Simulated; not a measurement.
# Timings for C3H9NOSi2: r²SCAN, CCSD(T) and more

C3H9NOSi2 (SMILES C#CN([SiH3])[SiH2]OC) has 16 atoms, and is taken here as neutral and with spin multiplicity 1. A run at the CCSD(T)/def2-SVP level (151 basis functions) needed 3.3 min, on 2 threads of an AMD EPYC (Zen 3). Every run below took under five minutes.

Neighbour distances include: Si–O 1.66 Å, Si–N 1.76 to 1.78 Å, C–O 1.40 Å, C–N 1.35 Å. Single points, run with an electronic-structure code. Each one ran with 2 threads of an AMD EPYC (Zen 3).

| Method | Basis | Energy (hartree) | Correlation energy (hartree) | Wall time | Notes |
| --- | --- | --- | --- | --- | --- |
| MP2 | def2-TZVPP (365 functions) | −827.31637 | −1.16295 | 67 s | 15 frozen orbitals |
| CCSD(T) | def2-SVP (151 functions) | −826.68856 | −1.03595 | 3.3 min | 15 frozen orbitals |

No cost ratio is given, since the runs differ in settings.

Another geometry was used too. Neighbour distances include: Si–O 1.62 Å, Si–N 1.73 to 1.75 Å, C–O 1.39 Å, C–N 1.34 Å. Single point, computed with an electronic-structure code. Settings: def2-SVP (151 functions); no search from other starts. r²SCAN-D4 took 10 s on 2 threads of an AMD EPYC (Zen 3). Result: energy −828.10947 hartree, HOMO–LUMO gap 5.30 eV.

The CCSD(T)/def2-SVP run was launched with `dft run input.yaml --threads 2 --pin off --max-ram 5220MiB --events-out events.jsonl --progress --plain --runs-dir runs`.

Each time is the wall time of a single run on a host shared with other jobs, which makes it rough. The times of the program are those of a development build of December 2026. Unless noted, its times include a search for a lower state from other starts. Results belong to these settings; their convergence is not shown here.
